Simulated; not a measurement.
The cost of calculations on HfH5O4Cl

HfH5O4Cl has 11 atoms, and is taken here as neutral and with spin multiplicity 1. A geometry optimisation at the B3LYP-D4/def2-SVP level (131 basis functions) finished in 27 s, on 4 threads of an Arm Neoverse V2. Every run below took under a minute.

Neighbour distances at the start: Hf–O 1.93 to 2.04 Å, Cl–H 1.34 Å, O–H 0.96 Å. No bond of normal length joins HfH4O4 and HCl, which come within 2.20 Å. Geometry optimisation, run with an electronic-structure code. Settings: def2-SVP (131 functions); core potential. B3LYP-D4 took 27 s on 4 threads of an Arm Neoverse V2. Result: energy −812.06382 hartree, dipole 2.60 D.

Neighbour distances at the start: Hf–O 1.93 to 2.04 Å, Cl–H 1.32 Å, O–H 0.94 Å. No bond of normal length joins HfH4O4 and HCl, which come within 2.20 Å. Geometry optimisation, run with an electronic-structure code. Settings: def2-SVP (131 functions); core potential. HF took 26 s on 2 threads of an Arm Neoverse V1. Result: energy −809.23353 hartree, dipole 2.91 D.

The B3LYP-D4 run was launched with:
    dft run input.yaml --threads 4 --pin off --max-ram 5120MiB --backend cpu --events-out ev --progress --plain --runs-dir out

Each time is the wall time of a single run on a shared host, where other jobs can slow it. The times of the program are those of a development build of December 2026. Unless noted, its times include a search for a lower state from other starts. The results hold for the settings shown, and need not be converged.
